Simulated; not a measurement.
# NaHF at 2 levels of theory: results, times and hardware

NaHF has 3 atoms, and is taken here as neutral and with spin multiplicity 2. A run at the MP2/aug-cc-pVTZ level (117 basis functions) finished in 12 s, on 1 thread of an Arm Neoverse V2.

Neighbour distances: Na–H 2.10 Å. No bond of normal length joins NaH and F, which come within 3.30 Å. Single point with forces, computed with an electronic-structure code. Settings: def2-SVPD (49 functions); unrestricted. PBE0-D4 took 4.2 s on 1 thread of an Intel Xeon Platinum 8259CL (Cascade Lake). Result: energy −262.28542 hartree, dipole 9.07 D.

Another geometry was used too. Neighbour distances: Na–H 1.73 Å. No bond of normal length joins F and NaH, which come within 2.33 Å. Single point with forces, computed with an electronic-structure code. Settings: aug-cc-pVTZ (117 functions); unrestricted. MP2 took 12 s on 1 thread of an Arm Neoverse V2. Result: energy −262.05235 hartree, correlation energy −0.25632 hartree.

The MP2/aug-cc-pVTZ run was launched with `dft run input.yaml --threads 1 --pin off --max-ram 2560MiB --backend cpu --events-out ev --progress --plain --runs-dir out`.

Each time is the wall time of a single run on a host shared with other jobs, which makes it rough. The program was a development build of December 2026, and later builds may differ in speed. Unless noted, its times include a search for a lower state from other starts. The results hold for the settings shown, and need not be converged.
